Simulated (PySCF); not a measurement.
# What PBE and B3LYP cost for C2H4ClNSi

C2H4ClNSi (SMILES N#C[SiH2]CCl) has 9 atoms, and is taken here as neutral and with spin multiplicity 1. An NMR calculation at the B3LYP/pcSseg-2 level (250 basis functions) finished in 29 s in PySCF, on 1 thread of an Arm Neoverse V1.

Neighbour distances include: C–Cl 1.79 Å, Si–C 1.86 to 1.88 Å, C–N 1.16 Å, Si–H 1.49 Å. NMR calculations, run with PySCF 2.14.0 (with in-house routines). Settings: pcSseg-2 (250 functions); density fitting. Each run used 1 thread of an Arm Neoverse V1.
- OPBE: 39 s; mean C shielding 109.9 ppm, mean H shielding 27.42 ppm, HOMO–LUMO gap 5.52 eV
- PBE: 37 s; mean C shielding 103.4 ppm, mean H shielding 27.35 ppm, HOMO–LUMO gap 5.39 eV
- B3LYP: 29 s; mean C shielding 102.0 ppm, mean H shielding 27.70 ppm, HOMO–LUMO gap 7.18 eV
- LC-ωPBE: 44 s; mean C shielding 109.3 ppm, mean H shielding 27.77 ppm, HOMO–LUMO gap 12.59 eV
- PBE0: 33 s; mean C shielding 106.7 ppm, mean H shielding 27.54 ppm, HOMO–LUMO gap 7.65 eV

At the same numerical settings on the same kind of machine, PBE0 took about 0.90 times as long as PBE. A ratio under one can come from fewer iterations or a quieter host.

Each time is the wall time of a single run on a shared host, where other jobs can slow it. The results hold for the settings shown, and need not be converged.
